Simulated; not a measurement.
AsPO4: results and run times by method

The system is a periodic cell of composition AsPO4. A run at the HSE06 level (24 atoms, 2×4×2 k mesh) needed 4.7 min, on 6 threads of an Intel Xeon Platinum 8488C (Sapphire Rapids).

Cell: 24 atoms, space group Pnma, edges of 8.479, 5.024 and 7.336 Å, angles of 90°, 13.02 Å³ per atom. Single points with forces, stress, DOS, Bader charges, populations and fields on a grid, computed with an electronic-structure code. Settings: no spin polarisation. Each one ran with 6 threads of an Intel Xeon Platinum 8488C (Sapphire Rapids).

Method  Basis                         k mesh  Gap (eV)  Pressure (GPa)  Largest force (eV/Å)  Wall time  Notes
r²SCAN  PAW (an earlier set), 500 eV  4×6×4   5.45      0.0             0.001                 97 s       also bands on a path
HSE06   PAW (an earlier set), 420 eV  2×4×2   6.60      −0.5            0.317                 4.7 min    also bands on a path
PBE0    PAW (an earlier set), 420 eV  2×4×2   7.36      −0.7            0.321                 2.0 min

No ratio to r²SCAN is drawn for HSE06 or PBE0, since the runs differ in settings.

Starting cell: 24 atoms, space group Pnma, edges of 8.431, 5.023 and 7.204 Å, angles of 90°, 12.71 Å³ per atom. Relaxation of cell and atoms, run with an electronic-structure code. Settings: plane waves to 500 eV with PAW (an earlier set); a 4×4×4 k mesh; no spin polarisation. r²SCAN took 2.7 min on 6 threads of an Intel Xeon Platinum 8488C (Sapphire Rapids). Result: relaxed volume 13.02 Å³/atom, gap 5.45 eV.

The HSE06 run was launched with:
    dft run input.yaml --threads 6 --pin off --max-ram 14336MiB --backend cpu --events-out ev --progress --plain --runs-dir out

Each time is the wall time of a single run on a host shared with other jobs, which makes it rough. The program was a development build of December 2026, and later builds may differ in speed. Gaps are read on the k mesh, which can miss the band edges. Results belong to these settings; their convergence is not shown here.
